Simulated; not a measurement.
# The cost of calculations on Co3NiAl4

The system is a crystal of composition Co3NiAl4. A run at the r²SCAN level (8 atoms, 10×10×10 k mesh) took 8.4 min, on 1 thread of an Intel Xeon at 2.7 GHz.

Cell: 8 atoms, space group Im-3m, edges of 4.963 Å, angles of 109.5°, 109.5° and 109.4°, 11.76 Å³ per atom. Single points with forces, stress, bands on a path, DOS, Bader charges and populations, run with an electronic-structure code. Settings: a 10×10×10 k mesh; spin-polarised. Each run used 1 thread of an Intel Xeon at 2.7 GHz.
- PBE (plane waves to 420 eV with PAW; started from an earlier run; also fields on a grid): 4.7 min; no gap, pressure 0.0 GPa, net moment 0.96 μB
- r²SCAN (plane waves to 500 eV with PAW): 8.4 min; no gap, pressure −3.8 GPa, net moment 1.78 μB

No ratio is drawn from the two times, since the runs differ in settings.

The r²SCAN run was launched with `dft run input.yaml --threads 1 --pin off --max-ram 2560MiB --backend cpu --events-out ev --progress --plain --runs-dir out`.

Times are wall-clock times, each measured once on a host shared with other jobs, which makes it rough. The times of the program are those of a development build of December 2026. With spin, its times can include a search for a lower state. Some runs may not have reached the lowest state. The results hold for the settings shown, and need not be converged.
